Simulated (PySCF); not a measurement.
# What HCTH407 and PBE0 cost for C5HF3O3

C5HF3O3 (SMILES O=C1C=C(C(F)(F)F)C(=O)O1) has 12 atoms, and is taken here as neutral and with spin multiplicity 1. An NMR calculation at the PBE0/pcSseg-1 level (192 basis functions) needed 46 s in PySCF, on 1 thread of an Arm Neoverse N1. Every run below took under a minute.

Neighbour distances: C–F 1.33 to 1.34 Å, C–O 1.18 to 1.37 Å, C–C 1.33 to 1.51 Å, C–H 1.07 Å. NMR calculations with field gradients, run with PySCF 2.14.0 (with in-house routines). Settings: density fitting.

| Method | Basis | Mean C shielding (ppm) | Mean H shielding (ppm) | HOMO–LUMO gap (eV) | Wall time | Hardware | Notes |
| --- | --- | --- | --- | --- | --- | --- | --- |
| HCTH407 | ANO-RCC-VDZP (159 functions) | 41.3 | 24.05 | 3.12 | 41 s | 1 thread, Arm Neoverse V2 | continuum solvent, chloroform; also a triplet excitation |
| PBE0 | pcSseg-1 (192 functions) | 36.9 | 24.58 | 5.44 | 46 s | 1 thread, Arm Neoverse N1 |  |

No ratio is drawn from the two times, since the runs differ in hardware and settings.

Each time is the wall time of a single run on a shared host, where other jobs can slow it. Results belong to these settings; their convergence is not shown here.
